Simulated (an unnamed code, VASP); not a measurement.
# What HSE06 cost for Cd2In4P4S2

The system is an interface cell of composition Cd2In4P4S2. A run at the HSE06 level (12 atoms, 4×3×1 k mesh) took 58 s in the unnamed code, on one NVIDIA H100 GPU and 2 threads of an AMD EPYC 7R13 (Zen 3).

Cell: 12 atoms, edges of 4.119, 5.824 and 12.498 Å, angles of 90°. Single point with forces, populations, fields on a grid and analysis of states, computed with the unnamed code. Settings: plane waves to 420 eV with PAW; a 4×3×1 k mesh; no spin polarisation. HSE06 took 58 s on one NVIDIA H100 GPU and 2 threads of an AMD EPYC 7R13 (Zen 3). Result: gap 1.49 eV, largest force 0.172 eV/Å.

The cell is the same as above. Single point with forces and stress, run with VASP 6.6.1. Settings: plane waves to 400 eV with PAW (Cd, In_d, P, S); a 6×4×2 k mesh; no spin polarisation; PBEsol with 1 MPI rank on an Intel Xeon (Emerald Rapids). Result: gap 0.56 eV, largest force 0.033 eV/Å.

The HSE06 run was launched with `dft run in.yaml --threads 2 --pin off --max-ram 30400MiB --runs-dir r --events-out ev --progress --plain --backend cuda --devices 0, --max-vram 18GiB`.

Each time is the wall time of a single run on a shared host, where other jobs can slow it. Other jobs may have used the GPU too. The times of the unnamed code are those of a development build of December 2026. Gaps lie between the cell's highest filled and lowest empty level on the k mesh. Results belong to these settings; their convergence is not shown here.
